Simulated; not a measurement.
# What PBE and CCSD(T) cost for C8H8

C8H8 has 16 atoms, and is taken here with a charge of +1 and with spin multiplicity 2. A run at the CCSD(T)/def2-TZVPP level (360 basis functions) took 3.0 min, on one NVIDIA H100 GPU and 2 threads of an AMD EPYC 7R13 (Zen 3).

Neighbour distances: C–C 1.56 Å, C–H 1.09 Å. Single points, computed with an electronic-structure code. Settings: unrestricted. Each one ran with one NVIDIA H100 GPU and 2 threads of an AMD EPYC 7R13 (Zen 3).

| Method | Basis | Energy (hartree) | Correlation energy (hartree) | Wall time | Notes |
| --- | --- | --- | --- | --- | --- |
| PBE-D4 | def2-TZVPP (360 functions) | −308.85977 | – | 37 s |  |
| r²SCAN-D4 | def2-TZVPP (360 functions) | −309.05660 | – | 51 s |  |
| B3LYP-D4 | def2-TZVPP (360 functions) | −309.25028 | – | 41 s |  |
| PBE0-D4 | def2-TZVPP (360 functions) | −308.88661 | – | 42 s |  |
| ωB97M-V | def2-TZVPP (360 functions) | −309.10896 | – | 73 s |  |
| B2PLYP | def2-TZVPP (360 functions) | −308.94027 | – | 2.6 min | 8 frozen orbitals |
| MP2 | def2-QZVPP (696 functions) | −308.51074 | −1.33479 | 2.2 min | 8 frozen orbitals |
| CCSD(T) | def2-TZVPP (360 functions) | −308.53829 | −1.37513 | 3.0 min | 8 frozen orbitals |

No ratio to PBE-D4/def2-TZVPP is drawn for the higher levels, because of different settings or searches for a lower state. The T1 diagnostic reaches 0.078, so coupled cluster is less dependable here than usual.

The CCSD(T)/def2-TZVPP run was launched with `dft run in.yaml --threads 2 --pin off --events-out ev --progress --plain --max-ram 32768MiB --backend cuda --devices 0, --max-vram 18GiB`.

Times are wall-clock times, each measured once on a host shared with other jobs, which makes it rough. Other jobs may have used the GPU too. The times of the program are those of a development build of December 2026. Unless noted, its times include a search for a lower state from other starts. Results belong to these settings; their convergence is not shown here.
